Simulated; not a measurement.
How long does r²SCAN take for Ga3AlN2?

The system is a crystal of composition Ga3AlN2. A run at the r²SCAN level (6 atoms, 12×12×4 k mesh) finished in 39 s, on 1 thread of an Intel Xeon at 2.7 GHz.

Cell: 6 atoms, space group P3m1, edges of 3.220, 3.220 and 9.357 Å, angles of 90°, 90° and 120°, 14.01 Å³ per atom. Single points with forces and stress, run with an electronic-structure code. Settings: a 12×12×4 k mesh; no spin polarisation. Hardware for each run: 1 thread of an Intel Xeon at 2.7 GHz.

Method  Basis        Gap (eV)  Pressure (GPa)  Largest force (eV/Å)  Wall time  Notes
PBE     PAW, 420 eV  none      0.0             0.004                 2.1 min    also bands on a path, DOS, Bader charges, populations and fields on a grid
r²SCAN  PAW, 500 eV  none      −4.1            0.255                 39 s

No cost ratio is given, since the runs differ in settings.

The r²SCAN run was launched with:
    dft run input.yaml --threads 1 --pin off --max-ram 2560MiB --backend cpu --events-out ev --progress --plain --runs-dir out

Times are wall-clock times, each measured once on a host shared with other jobs, which makes it rough. The times of the program are those of a development build of December 2026. The results hold for the settings shown, and need not be converged.
